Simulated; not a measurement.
# CH2FGe at 2 levels of theory: results, times and hardware

CH2FGe (SMILES [CH2]=[Ge-][F]) has 5 atoms, and is taken here with a charge of −1 and with spin multiplicity 3, which need not be its ground state. A run at the PBE0/def2-TZVPD level (149 basis functions) finished in 7.5 s, on 2 threads of an Intel Xeon Platinum 8375C (Ice Lake). Every run below took under ten seconds.

Neighbour distances: Ge–F 1.87 Å, Ge–C 1.83 Å, C–H 1.10 Å. Single point, computed with an electronic-structure code. Settings: def2-TZVPD (149 functions); unrestricted. PBE0 took 7.5 s on 2 threads of an Intel Xeon Platinum 8375C (Ice Lake). Result: energy −2215.75533 hartree.

Another geometry was used too. Neighbour distances: Ge–F 2.05 Å, Ge–C 1.83 Å, C–H 1.09 to 1.10 Å. Single point, run with an electronic-structure code. Settings: def2-SVPD (97 functions); unrestricted; no search from other starts. r²SCAN-D4 took 2.8 s on 2 threads of an Intel Xeon Platinum 8375C (Ice Lake). Result: energy −2215.66680 hartree.

The highest filled level lies above zero in at least one run, where the extra charge is then held only by the finite basis.

The PBE0/def2-TZVPD run was launched with `dft run input.yaml --threads 2 --pin off --max-ram 4350MiB --events-out events.jsonl --progress --plain --runs-dir runs`.

Each time is the wall time of a single run on a shared host, where other jobs can slow it. The times of the program are those of a development build of December 2026. Unless noted, its times include a search for a lower state from other starts. Results belong to these settings; their convergence is not shown here.
